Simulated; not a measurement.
# Timings for Li63O33: PBEsol and HSE06

The system is a supercell of composition Li63O33. A run at the HSE06 level (96 atoms, 1×1×1 shifted k mesh) took 37 s, on one NVIDIA GB300 GPU and 8 threads of an Arm Neoverse V2. Every run below took under a minute.

Cell: 96 atoms, edges of 9.160 Å, angles of 90°, 8.01 Å³ per atom. Single point with forces, populations and analysis of states, computed with an electronic-structure code. Settings: plane waves to 420 eV with PAW; a 1×1×1 shifted k mesh; spin-polarised; symmetry off. HSE06 took 37 s on one NVIDIA GB300 GPU and 8 threads of an Arm Neoverse V2. Result: gap 2.31 eV, largest force 0.189 eV/Å, net moment 3.00 μB.

Starting cell: 96 atoms, edges of 9.160 Å, angles of 90°, 8.01 Å³ per atom. Its atoms' positions may differ from those above. Relaxation of the atoms, computed with an electronic-structure code. Further output: populations. Settings: plane waves to 420 eV with PAW; a 1×1×1 shifted k mesh; spin-polarised; symmetry off. PBEsol took 8.4 s on one NVIDIA GB300 GPU and 8 threads of an Arm Neoverse V2. Result: gap 1.28 eV, net moment 3.00 μB.

The HSE06 run was launched with `dft run in.yaml --threads 8 --pin off --max-ram 118750MiB --runs-dir r --events-out ev --progress --plain --backend cuda --devices 0,`.

Each time is the wall time of a single run on a shared host, where other jobs can slow it. Other jobs may have used the GPU too. The times of the program are those of a development build of December 2026. With spin, its times can include a search for a lower state. Gaps lie between the cell's highest filled and lowest empty level on the k mesh. The results hold for the settings shown, and need not be converged.
